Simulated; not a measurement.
# As2Se: results and run times by method

As2Se has 3 atoms, and is taken here as neutral and with spin multiplicity 1. A run at the CCSD(T)/def2-TZVPP level (144 basis functions) finished in 15 s, on 4 threads of an Intel Xeon Platinum 8259CL (Cascade Lake), building on an earlier run. Every run below took under a minute.

Neighbour distances: As–Se 2.42 Å, As–As 2.21 Å. Single points, computed with an electronic-structure code. Settings: no search from other starts; started from an earlier run. Each one ran with 4 threads of an Intel Xeon Platinum 8259CL (Cascade Lake).

| Method | Basis | Energy (hartree) | Correlation energy (hartree) | HOMO–LUMO gap (eV) | Dipole (D) | Wall time | Notes |
| --- | --- | --- | --- | --- | --- | --- | --- |
| BLYP-D4 | def2-TZVP (144 functions) | −6873.49718 | – | 0.73 | – | 1.5 s |  |
| PBE-D4 | def2-TZVP (144 functions) | −6872.32689 | – | 0.76 | – | 1.6 s |  |
| B97M-V | def2-TZVP (144 functions) | −6872.06804 | – | 1.12 | – | 4.8 s |  |
| r²SCAN-D4 | def2-TZVP (144 functions) | −6873.31325 | – | 0.91 | 1.59 | 3.5 s | also forces |
| HF | def2-TZVP (144 functions) | −6868.26396 | – | 7.28 | – | 2.2 s |  |
| B3LYP-D4 | def2-TZVP (144 functions) | −6873.46276 | – | 2.04 | – | 3.2 s |  |
| PBE0-D4 | def2-TZVP (144 functions) | −6872.51893 | – | 2.41 | – | 3.3 s |  |
| r²SCANh-D4 | def2-TZVP (144 functions) | −6873.29641 | – | 1.55 | – | 4.1 s |  |
| MP2 | def2-TZVP (144 functions) | −6869.04704 | −0.78308 | – | – | 3.9 s | 27 frozen orbitals |
| RPA@PBE | def2-TZVP (144 functions) | −6869.34334 | −1.13712 | – | – | 8.0 s | 27 frozen orbitals |
| CCSD(T) | def2-TZVPP (144 functions) | −6869.07814 | −0.81418 | – | – | 15 s | 27 frozen orbitals |

No ratio to PBE-D4/def2-TZVP is drawn for the higher levels, because of different settings or a start from an earlier run.

The CCSD(T)/def2-TZVPP run was launched with `dft run in.yaml --threads 4 --pin off --events-out ev --progress --plain --max-ram 3916MiB`.

Each time is the wall time of a single run on a host shared with other jobs, which makes it rough. The times of the program are those of a development build of December 2026. Results belong to these settings; their convergence is not shown here.
